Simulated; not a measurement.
# How long does CCSD(T) take for BeAsH2?

BeAsH2 has 4 atoms, and is taken here with a charge of +1 and with spin multiplicity 1. A run at the CCSD(T)/def2-QZVPP level (185 basis functions) finished in 18 s, on 1 thread of an Arm Neoverse V1. Every run below took under a minute.

Neighbour distances: Be–As 2.18 Å, As–H 1.53 Å. Single points, computed with an electronic-structure code. Settings: def2-QZVPP (185 functions). Each one ran with 1 thread of an Arm Neoverse V1.

| Method | Energy (hartree) | Correlation energy (hartree) | Wall time | Notes |
| --- | --- | --- | --- | --- |
| BLYP | −2251.57537 | – | 7.0 s | unrestricted |
| PBE | −2251.15842 | – | 5.5 s | unrestricted |
| B97M-V | −2251.13520 | – | 50 s | unrestricted |
| r²SCAN | −2251.50489 | – | 25 s | unrestricted |
| HF | −2249.72739 | – | 22 s | unrestricted |
| B3LYP | −2251.57908 | – | 10 s | unrestricted |
| PBE0 | −2251.22510 | – | 11 s | unrestricted |
| ωB97M-V | −2251.38624 | – | 23 s | unrestricted |
| B2PLYP | −2251.09446 | – | 19 s | 15 frozen orbitals; unrestricted |
| CCSD(T) | −2249.93666 | −0.20935 | 18 s | 15 frozen orbitals |

No ratio to PBE is drawn for the higher levels, because of different settings or searches for a lower state.

The CCSD(T) run was launched with `dft run in.yaml --threads 1 --pin off --events-out ev --progress --plain --max-ram 2393MiB`.

Times are wall-clock times, each measured once on a host shared with other jobs, which makes it rough. The times of the program are those of a development build of December 2026. Unless noted, its times include a search for a lower state from other starts. Results belong to these settings; their convergence is not shown here.
